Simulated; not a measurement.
# What PBE and HSE06 cost for Hf19H2O37Cl4

The system is a slab of composition Hf19H2O37Cl4. A run at the HSE06-D3(BJ) level (62 atoms, 1×1×1 k mesh) finished in 13 s, on one NVIDIA H100 GPU and 4 threads of an AMD EPYC 7R13 (Zen 3). Every run below took under a minute.

Cell: 62 atoms, edges of 10.776, 10.776 and 19.899 Å, angles of 90°, 90° and 60°. Single points, run with an electronic-structure code. Settings: a 1×1×1 k mesh; no spin polarisation. Each run used one NVIDIA H100 GPU and 4 threads of an AMD EPYC 7R13 (Zen 3).
- PBE-D3(BJ) (plane waves to 420 eV with PAW; also forces): 3.4 s; gap 4.07 eV, largest force 1.169 eV/Å
- r²SCAN+rVV10 (plane waves to 500 eV with PAW; also forces): 11 s; gap 4.52 eV, largest force 1.297 eV/Å
- HSE06-D3(BJ) (plane waves to 420 eV with PAW): 13 s; gap 5.60 eV

No ratio to PBE-D3(BJ) is drawn for r²SCAN+rVV10 or HSE06-D3(BJ), since the runs differ in settings. The gap is 1.53 eV wider with HSE06-D3(BJ) than with PBE-D3(BJ). The forces show that the atoms are well away from equilibrium.

Each time is the wall time of a single run on a host shared with other jobs, which makes it rough. Other jobs may have used the GPU too. The times of the program are those of a development build of December 2026. Gaps lie between the cell's highest filled and lowest empty level on the k mesh. The results hold for the settings shown, and need not be converged.
